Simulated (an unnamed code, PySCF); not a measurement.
What CCSD(T) cost for CH2FGeN

CH2FGeN (SMILES N#[C][GeH2][F]) has 6 atoms, and is taken here as neutral and with spin multiplicity 1. A run at the CCSD(T)/6-31G level (58 basis functions) finished in 6.6 s in PySCF, on 1 thread of an Arm Neoverse V1.

Neighbour distances: Ge–F 1.72 Å, Ge–C 1.91 Å, C–N 1.16 Å, Ge–H 1.53 Å. Single points, run with PySCF 2.14.0. Each run used 1 thread of an Arm Neoverse V1.

Method      Basis                      Energy (hartree)  Correlation energy (hartree)  HOMO–LUMO gap (eV)  Wall time  Notes
G₀W₀@BHLYP  def2-SVPD (117 functions)  –                 –                             13.52               20 s       density fitting with def2-universal-jkfit
CCSD(T)     6-31G (58 functions)       −2285.70156       −0.54823                      –                   6.6 s      12 frozen orbitals; sfX2C

No cost ratio is given, since the runs differ in settings. The GW gap is that between quasiparticle levels.

Neighbour distances at the start: Ge–F 1.67 Å, Ge–C 1.91 Å, C–N 1.21 Å, Ge–H 1.56 to 1.58 Å. Geometry optimisation, run with the unnamed code. Settings: def2-SVP (84 functions), r²SCANh. Result: energy −2270.37806 hartree, dipole 3.51 D.

The CCSD(T)/6-31G run was launched with:
    OMP_NUM_THREADS=1 python calc.py

Each time is the wall time of a single run on a host shared with other jobs, which makes it rough. The results hold for the settings shown, and need not be converged.
